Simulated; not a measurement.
# The cost of calculations on CaZn30Se32

The system is a supercell of composition CaZn30Se32. A run at the HSE06 level (63 atoms, 1×1×1 shifted k mesh) needed 2.2 min, on one NVIDIA H100 GPU and 4 threads of an AMD EPYC 7R13 (Zen 3). Every run below took under five minutes.

Cell: 63 atoms, edges of 11.267 Å, angles of 90°, 22.70 Å³ per atom. Single point with forces, populations and analysis of states, computed with an electronic-structure code. Settings: plane waves to 420 eV with PAW; a 1×1×1 shifted k mesh; no spin polarisation; symmetry off. HSE06 took 2.2 min on one NVIDIA H100 GPU and 4 threads of an AMD EPYC 7R13 (Zen 3). Result: largest force 0.084 eV/Å.

At one k point in this cell, the results of HSE06 may be off.

Starting cell: 63 atoms, edges of 11.267 Å, angles of 90°, 22.70 Å³ per atom. Its atoms' positions may differ from those above. Relaxation of the atoms, computed with an electronic-structure code. Further output: populations and fields on a grid. Settings: plane waves to 420 eV with PAW; a 1×1×1 shifted k mesh; no spin polarisation; symmetry off. PBEsol took 16 s on one NVIDIA H100 GPU and 4 threads of an AMD EPYC 7R13 (Zen 3). Result: gap 0.05 eV.

The HSE06 run was launched with `dft run in.yaml --threads 4 --pin off --max-ram 61750MiB --runs-dir r --events-out ev --progress --plain --backend cuda --devices 0, --max-vram 37GiB`.

Each time is the wall time of a single run on a host shared with other jobs, which makes it rough. Other jobs may have used the GPU too. The program was a development build of December 2026, and later builds may differ in speed. Gaps lie between the cell's highest filled and lowest empty level on the k mesh. Results belong to these settings; their convergence is not shown here.
